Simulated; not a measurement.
# What r²SCAN and CCSD(T) cost for C2H4CuNO

C2H4CuNO has 9 atoms, and is taken here as neutral and with spin multiplicity 3, which need not be its ground state. A run at the CCSD(T)/def2-SVP level (107 basis functions) finished in 1.9 min, on 2 threads of an Arm Neoverse V2. Every run below took under five minutes.

Neighbour distances include: Cu–O 1.94 Å, Cu–N 1.81 Å, C–O 1.20 Å, C–C 1.48 Å. Single points, run with an electronic-structure code. Settings: unrestricted. Each one ran with 2 threads of an Arm Neoverse V2.
- MP2 (def2-TZVPP, 244 functions; 9 frozen orbitals): 38 s; energy −1847.88684 hartree, correlation energy −1.59761 hartree
- CCSD(T) (def2-SVP, 107 functions; 9 frozen orbitals): 1.9 min; energy −1846.81196 hartree, correlation energy −1.00451 hartree

No ratio is drawn from the two times, since the runs differ in settings.

Another geometry was used too. Neighbour distances include: Cu–O 1.73 Å, Cu–N 1.67 Å, C–O 1.23 Å, C–C 1.49 Å. Single point, run with an electronic-structure code. Settings: def2-SVP (107 functions); unrestricted; no search from other starts. r²SCAN-D4 took 6.9 s on 2 threads of an Arm Neoverse V2. Result: energy −1848.46411 hartree.

The CCSD(T)/def2-SVP run was launched with `dft run input.yaml --threads 2 --pin off --max-ram 5220MiB --events-out events.jsonl --progress --plain --runs-dir runs`.

Each time is the wall time of a single run on a host shared with other jobs, which makes it rough. The times of the program are those of a development build of December 2026. Unless noted, its times include a search for a lower state from other starts. Results belong to these settings; their convergence is not shown here.
